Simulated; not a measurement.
# Timings for InSn7O16: PBE, HSE06 and more

The system is a supercell of composition InSn7O16 with a charge of +1 per cell. A run at the HSE06 level (24 atoms, 1×1×1 shifted k mesh) finished in 7.4 s, on one NVIDIA H100 GPU and 2 threads of an AMD EPYC 7R13 (Zen 3), building on an earlier run. Every run below took under ten seconds.

Cell: 24 atoms, edges of 6.827, 6.827 and 6.476 Å, angles of 90°, 12.58 Å³ per atom. Single points with forces, run with an electronic-structure code. Settings: a 1×1×1 shifted k mesh; no spin polarisation. Each one ran with one NVIDIA H100 GPU and 2 threads of an AMD EPYC 7R13 (Zen 3).
- PBE (plane waves to 550 eV with PAW (an earlier set)): 6.0 s; gap 0.24 eV, largest force 0.009 eV/Å
- r²SCAN (plane waves to 500 eV with PAW (an earlier set)): 6.3 s; gap 0.24 eV, largest force 0.161 eV/Å
- HSE06 (plane waves to 420 eV with PAW (an earlier set); started from an earlier run; also populations and analysis of states): 7.4 s; gap 0.71 eV, largest force 0.251 eV/Å

No ratio to PBE is drawn for r²SCAN or HSE06, since the runs differ in settings. At one k point in this cell, the results of HSE06 may be off.

Each time is the wall time of a single run on a host shared with other jobs, which makes it rough. Other jobs may have used the GPU too. The times of the program are those of a development build of December 2026. Gaps lie between the cell's highest filled and lowest empty level on the k mesh. The 1×1×1 mesh is coarse, and a denser one would cost more. The results hold for the settings shown, and need not be converged.
